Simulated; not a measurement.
# Timings for In2O4: PBE, RPA@PBE and more

In2O4 has 6 atoms, and is taken here with a charge of −1 and with spin multiplicity 2. A run at the RPA@PBE/def2-TZVPD level (272 basis functions) needed 19 s, on 4 threads of an Arm Neoverse V2, building on an earlier run. Every run below took under a minute.

Neighbour distances: In–In 3.25 Å, In–O 2.10 Å, O–O 1.38 Å. No bond of normal length joins In2O and O3, which come within 2.62 Å. Single points, computed with an electronic-structure code. Settings: def2-TZVPD (272 functions); unrestricted; no search from other starts; core potential; started from an earlier run. Each one ran with 4 threads of an Arm Neoverse V2.

| Method | Energy (hartree) | Correlation energy (hartree) | Wall time | Notes |
| --- | --- | --- | --- | --- |
| LDA | −678.57553 | – | 3.4 s |  |
| PBE-D4 | −681.02449 | – | 7.5 s | also forces |
| r²SCAN-D4 | −681.29276 | – | 14 s |  |
| HF | −677.88101 | – | 24 s |  |
| PBE0-D4 | −680.95914 | – | 15 s |  |
| B2PLYP | −680.67688 | – | 20 s | 12 frozen orbitals |
| MP2 | −679.42748 | −1.54645 | 18 s | 12 frozen orbitals |
| RPA@PBE | −680.01870 | −2.26405 | 19 s | 12 frozen orbitals |

No ratio to PBE-D4 is drawn for the higher levels, since the runs differ in settings.

The RPA@PBE run was launched with `dft run in.yaml --threads 4 --pin off --events-out ev --progress --plain --max-ram 4787MiB`.

Each time is the wall time of a single run on a shared host, where other jobs can slow it. The times of the program are those of a development build of December 2026. The results hold for the settings shown, and need not be converged.
